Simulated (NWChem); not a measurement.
# C3H4N2O at 2 levels of theory: results, times and hardware

C3H4N2O has 10 atoms, and is taken here as neutral and with spin multiplicity 1. A run at the B3LYP-D3(0)/3-21G level (62 basis functions) took 8.4 s in NWChem, on 1 thread of an Intel Xeon Platinum 8275CL (Skylake/Cascade Lake). Every run below took under a minute.

Neighbour distances include: C–O 1.16 Å, C–N 1.21 to 1.34 Å, C–C 1.20 Å, N–H 1.00 to 1.01 Å. No bond of normal length joins C2H3N and CHNO, which come within 2.54 Å. Single point, run with NWChem 7.3.0. Settings: 3-21G (62 functions). B3LYP-D3(0) took 8.4 s on 1 thread of an Intel Xeon Platinum 8275CL (Skylake/Cascade Lake). Result: energy −299.69274 hartree, dipole 3.57 D.

Another geometry was used too. Neighbour distances include: C–O 1.16 Å, C–N 1.21 to 1.34 Å, C–C 1.20 Å, N–H 1.00 to 1.01 Å. No bond of normal length joins CHNO and C2H3N, which come within 3.22 Å. Single point, computed with NWChem 7.3.0. Settings: cc-pVDZ (104 functions). SVWN5 took 22 s on 1 thread of an Intel Xeon 6975P-C (Granite Rapids). Result: energy −298.88168 hartree, dipole 2.98 D.

The B3LYP-D3(0)/3-21G run was launched with `nwchem job.nw > job.out`.

Each time is the wall time of a single run on a host shared with other jobs, which makes it rough. Results belong to these settings; their convergence is not shown here.
